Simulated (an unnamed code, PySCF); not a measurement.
# C2H8Si: results and run times by method

C2H8Si has 11 atoms, and is taken here as neutral and with spin multiplicity 1. A run at the CCSD(T)/def2-TZVPP level (216 basis functions) took 68 s in the unnamed code, on 2 threads of an Arm Neoverse V1.

Neighbour distances: Si–C 1.88 Å, C–C 1.53 Å, Si–H 1.49 Å, C–H 1.09 to 1.10 Å. The geometry need not be a minimum. Single points, computed with the unnamed code. Each run used 2 threads of an Arm Neoverse V1.

| Method | Basis | Energy (hartree) | Correlation energy (hartree) | HOMO–LUMO gap (eV) | Wall time | Notes |
| --- | --- | --- | --- | --- | --- | --- |
| BLYP-D4 | def2-TZVPP (216 functions) | −370.50530 | – | – | 2.3 s |  |
| PBE-D4 | def2-TZVPP (216 functions) | −370.28182 | – | – | 2.3 s |  |
| B97M-V | def2-TZVPP (216 functions) | −370.48149 | – | – | 11 s |  |
| r²SCAN-D4 | def2-TZVPP (216 functions) | −370.47285 | – | – | 4.5 s |  |
| HF | STO-3G (27 functions) | −365.08077 | – | – | 0.10 s |  |
| B3LYP-D4 | def2-TZVPP (216 functions) | −370.59717 | – | – | 2.8 s |  |
| PBE0-D4 | def2-TZVPP (216 functions) | −370.33170 | – | 9.22 | 2.9 s |  |
| ωB97M-V | def2-TZVPP (216 functions) | −370.46784 | – | – | 9.5 s |  |
| B2PLYP | def2-TZVPP (216 functions) | −370.34872 | – | – | 5.5 s | 7 frozen orbitals |
| MP2 | def2-QZVPP (424 functions) | −369.90218 | −0.52350 | – | 30 s | 7 frozen orbitals |
| RPA@PBE | def2-TZVPP (216 functions) | −370.22369 | −0.89356 | – | 5.0 s | 7 frozen orbitals |
| CCSD(T) | def2-TZVPP (216 functions) | −369.92598 | −0.56041 | – | 68 s | 7 frozen orbitals |

With matching settings and hardware, B2PLYP/def2-TZVPP took about 2.4 times as long as PBE-D4/def2-TZVPP, RPA@PBE/def2-TZVPP about 2.2 times and CCSD(T)/def2-TZVPP about 29 times. No ratio to PBE-D4/def2-TZVPP is drawn for MP2/def2-QZVPP, since the runs differ in settings.

Another geometry was used too. Neighbour distances: Si–C 2.19 Å, C–C 1.40 Å, Si–H 1.50 to 1.61 Å, C–H 1.08 Å. The geometry comes from a search for a transition state. Single points, run with PySCF 2.14.0. Settings: def2-TZVPP (216 functions); density fitting. Each one ran with 2 threads of an Intel Xeon 6975P-C (Granite Rapids).

| Method | Energy (hartree) | Correlation energy (hartree) | HOMO–LUMO gap (eV) | Dipole (D) | Notes |
| --- | --- | --- | --- | --- | --- |
| PBE-D4 | −370.16462 | – | 3.74 | 2.06 |  |
| r²SCAN-D4 | −370.34885 | – | 4.12 | 2.16 |  |
| B3LYP-D4 | −370.46750 | – | 5.34 | 2.11 |  |
| PBE-QIDH | −370.09820 | – | – | – | 7 frozen orbitals |
| MP2 | −369.72330 | −0.51673 | – | – | 7 frozen orbitals |
| CCSD(T) | −369.79322 | −0.58665 | – | – | 7 frozen orbitals |

MP2 gives 88 % of the correlation energy of CCSD(T).

The CCSD(T)/def2-TZVPP (unnamed code) run was launched with `dft run in.yaml --threads 2 --pin off --events-out ev --progress --plain --max-ram 4352MiB`.

Times are wall-clock times, each measured once on a host shared with other jobs, which makes it rough. The unnamed code was a development build of December 2026, and later builds may differ in speed. Unless noted, its times include a search for a lower state from other starts. The results hold for the settings shown, and need not be converged.
